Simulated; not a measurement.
How long does CCSD(T) take for C3H8GeO3?

C3H8GeO3 (SMILES C[O][GeH]1[O]CC[O]1) has 15 atoms, and is taken here as neutral and with spin multiplicity 1. A run at the CCSD(T)/def2-SVP level (156 basis functions) needed 66 s, on 4 threads of an Arm Neoverse V1. Every run below took under five minutes.

Neighbour distances include: Ge–O 1.76 to 1.79 Å, C–O 1.41 Å, C–C 1.53 Å, Ge–H 1.52 Å. Single points, run with an electronic-structure code. Hardware for each run: 4 threads of an Arm Neoverse V1.

Method   Basis                       Energy (hartree)  Correlation energy (hartree)  Wall time  Notes
MP2      def2-TZVPP (346 functions)  −2419.87240       −1.46558                      12 s       15 frozen orbitals
CCSD(T)  def2-SVP (156 functions)    −2418.99621       −1.27087                      66 s       15 frozen orbitals

No ratio is drawn from the two times, since the runs differ in settings.

Another geometry was used too. Neighbour distances include: Ge–O 1.74 to 1.77 Å, C–O 1.41 to 1.42 Å, C–C 1.54 Å, Ge–H 1.51 Å. Single point, run with an electronic-structure code. Settings: def2-SVP (156 functions); no search from other starts. r²SCAN-D4 took 2.5 s on 4 threads of an Arm Neoverse V1. Result: energy −2421.12622 hartree.

The CCSD(T)/def2-SVP run was launched with:
    dft run input.yaml --threads 4 --pin off --max-ram 7830MiB --events-out events.jsonl --progress --plain --runs-dir runs

Each time is the wall time of a single run on a shared host, where other jobs can slow it. The program was a development build of December 2026, and later builds may differ in speed. Unless noted, its times include a search for a lower state from other starts. Results belong to these settings; their convergence is not shown here.
